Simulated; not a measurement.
# CH3OSn: results and run times by method

CH3OSn (SMILES [CH3][Sn]=[O]) has 6 atoms, and is taken here as neutral and with spin multiplicity 2. A run at the PBE0/def2-TZVPD level (160 basis functions) finished in 23 s, on 1 thread of an Intel Xeon at 2.5 GHz (Skylake/Cascade Lake).

Neighbour distances: Sn–O 1.82 Å, Sn–C 2.39 Å, C–H 1.08 Å. Single points, computed with an electronic-structure code. Settings: unrestricted. Each one ran with 1 thread of an Arm Neoverse V1.
- r²SCAN-D4 (def2-SVP, 69 functions; no search from other starts; core potential): 3.9 s; energy −329.29028 hartree
- HF (STO-3G, 40 functions): 4.5 s; energy −6076.21723 hartree

No ratio is drawn from the two times, since the runs differ in settings. ⟨S²⟩ of the unrestricted determinant reaches 0.99, against 0.75 for a pure spin state.

Another geometry was used too. Neighbour distances: Sn–O 1.93 Å, Sn–C 2.31 Å, C–H 1.10 to 1.11 Å. Single point, computed with an electronic-structure code. Settings: def2-TZVPD (160 functions); unrestricted; core potential. PBE0 took 23 s on 1 thread of an Intel Xeon at 2.5 GHz (Skylake/Cascade Lake). Result: energy −329.30005 hartree.

The PBE0/def2-TZVPD run was launched with `dft run input.yaml --threads 1 --pin off --max-ram 2610MiB --events-out events.jsonl --progress --plain --runs-dir runs`.

Each time is the wall time of a single run on a host shared with other jobs, which makes it rough. The times of the program are those of a development build of December 2026. Unless noted, its times include a search for a lower state from other starts. The results hold for the settings shown, and need not be converged.
